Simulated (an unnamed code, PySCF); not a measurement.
# What r²SCAN cost for C4H6ClN3

C4H6ClN3 (SMILES CCn1cc(Cl)nn1) has 14 atoms, and is taken here as neutral and with spin multiplicity 1.

Neighbour distances include: C–Cl 1.70 Å, N–N 1.28 to 1.32 Å, C–N 1.35 to 1.44 Å, C–C 1.38 to 1.53 Å. Single points, computed with the unnamed code. Hardware for each run: 2 threads of an Arm Neoverse N1.

| Method | Basis | Energy (hartree) | Wall time | Notes |
| --- | --- | --- | --- | --- |
| r²SCAN-D4 | def2-SVP (146 functions) | −779.86258 | 6.6 s | no search from other starts |
| HF | STO-3G (50 functions) | −768.87330 | 0.63 s |  |

No cost ratio is given, since the runs differ in settings.

Neighbour distances include: C–Cl 1.70 Å, N–N 1.28 to 1.32 Å, C–N 1.35 to 1.44 Å, C–C 1.38 to 1.53 Å. NMR calculation with field gradients and fields on a grid, run with PySCF 2.14.0 (with in-house routines). Settings: pcSseg-1 (173 functions); density fitting; PBE0. Result: mean C shielding 101.5 ppm, mean H shielding 28.28 ppm, HOMO–LUMO gap 7.01 eV.

The r²SCAN-D4/def2-SVP run was launched with `dft run input.yaml --threads 2 --pin off --max-ram 5220MiB --events-out events.jsonl --progress --plain --runs-dir runs`.

Times are wall-clock times, each measured once on a host shared with other jobs, which makes it rough. The unnamed code was a development build of December 2026, and later builds may differ in speed. Unless noted, its times include a search for a lower state from other starts. Results belong to these settings; their convergence is not shown here.
